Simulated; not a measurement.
# TiS3 at 6 levels of theory: results, times and hardware

TiS3 has 4 atoms, and is taken here with a charge of −1 and with spin multiplicity 2. A run at the CCSD(T)/def2-SVPD level (115 basis functions) finished in 30 s, on 4 threads of an AMD EPYC 7R43 (Zen 3), building on an earlier run. Every run below took under a minute.

Neighbour distances: Ti–S 2.17 to 2.35 Å, S–S 2.16 Å. Single points, computed with an electronic-structure code. Settings: unrestricted; no search from other starts; started from an earlier run. Each one ran with 4 threads of an AMD EPYC 7R43 (Zen 3).
- PBE-D4 (def2-TZVPD, 186 functions; also forces): 5.0 s; energy −2043.54984 hartree
- r²SCAN-D4 (def2-TZVPD, 186 functions): 12 s; energy −2044.15897 hartree
- CAM-B3LYP-D4 (def2-TZVPD, 186 functions): 19 s; energy −2044.31901 hartree
- PBE0-D4 (def2-TZVPD, 186 functions): 17 s; energy −2043.64779 hartree
- ωB97M-V (def2-TZVPD, 186 functions): 51 s; energy −2044.13744 hartree
- CCSD(T) (def2-SVPD, 115 functions; 20 frozen orbitals): 30 s; energy −2041.44936 hartree, correlation energy −0.73554 hartree

No ratio to PBE-D4/def2-TZVPD is drawn for the higher levels, since the runs differ in settings. The highest filled level lies above zero in at least one run, where the extra charge is then held only by the finite basis.

The CCSD(T)/def2-SVPD run was launched with `dft run in.yaml --threads 4 --pin off --events-out ev --progress --plain --max-ram 3916MiB`.

Times are wall-clock times, each measured once on a host shared with other jobs, which makes it rough. The times of the program are those of a development build of December 2026. Results belong to these settings; their convergence is not shown here.
